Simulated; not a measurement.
# Timings for B2GeHBr: r²SCAN, CCSD(T) and more

B2GeHBr (SMILES Br[B]1[BH][Ge]1) has 5 atoms, and is taken here as neutral and with spin multiplicity 3, which need not be its ground state. A run at the CCSD(T)/def2-TZVP level (164 basis functions) needed 99 s, on 2 threads of an Intel Xeon 6975P-C (Granite Rapids).

Neighbour distances: B–Br 1.89 Å, B–Ge 2.02 to 2.03 Å, B–B 1.52 Å, B–H 1.16 Å. Single points, run with an electronic-structure code. Settings: unrestricted. Hardware for each run: 2 threads of an Intel Xeon 6975P-C (Granite Rapids).
- r²SCAN-D4 (def2-SVP, 97 functions; no search from other starts): 1.7 s; energy −4700.73815 hartree
- HF (STO-3G, 47 functions): 1.8 s; energy −4645.64165 hartree

No cost ratio is given, since the runs differ in settings. ⟨S²⟩ of the unrestricted determinant reaches 2.22, against 2.00 for a pure spin state.

Another geometry was used too. Neighbour distances: B–Br 1.87 Å, B–Ge 2.05 to 2.06 Å, B–B 1.58 Å, B–H 1.20 Å. Single point, computed with an electronic-structure code. Settings: def2-TZVP (164 functions); unrestricted. CCSD(T) (20 frozen orbitals) took 99 s on 2 threads of an Intel Xeon 6975P-C (Granite Rapids). Result: energy −4698.41041 hartree, correlation energy −0.73261 hartree.

The CCSD(T)/def2-TZVP run was launched with `dft run input.yaml --threads 2 --pin off --max-ram 4350MiB --events-out events.jsonl --progress --plain --runs-dir runs`.

Times are wall-clock times, each measured once on a shared host, where other jobs can slow it. The program was a development build of December 2026, and later builds may differ in speed. Unless noted, its times include a search for a lower state from other starts. Results belong to these settings; their convergence is not shown here.
